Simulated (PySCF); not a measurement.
# CH3ClFLiMg: results and run times by method

CH3ClFLiMg has 8 atoms, and is taken here as neutral and with spin multiplicity 1. An NMR calculation at the PBE0/pcSseg-2 level (206 basis functions) took 23 s in PySCF, on 1 thread of an Arm Neoverse V2. Every run below took under a minute.

Neighbour distances include: Mg–Cl 2.41 Å, Mg–F 1.89 Å, Li–Cl 2.23 Å, Mg–C 2.09 Å. TDDFT calculation with polarisability, run with PySCF 2.14.0 (with in-house routines). Settings: def2-SVPD (127 functions); density fitting. CAM-B3LYP (6 singlets and 2 triplets) took 12 s on 1 thread of an Arm Neoverse V2. Result: lowest singlet excitation 5.54 eV, HOMO–LUMO gap 7.53 eV.

The geometry is the same as above. NMR calculation with field gradients, run with PySCF 2.14.0 (with in-house routines). Settings: pcSseg-2 (206 functions); density fitting. PBE0 took 23 s on 1 thread of an Arm Neoverse V2. Result: mean C shielding 209.9 ppm, mean H shielding 32.38 ppm, HOMO–LUMO gap 5.72 eV.

Times are wall-clock times, each measured once on a host shared with other jobs, which makes it rough. Results belong to these settings; their convergence is not shown here.
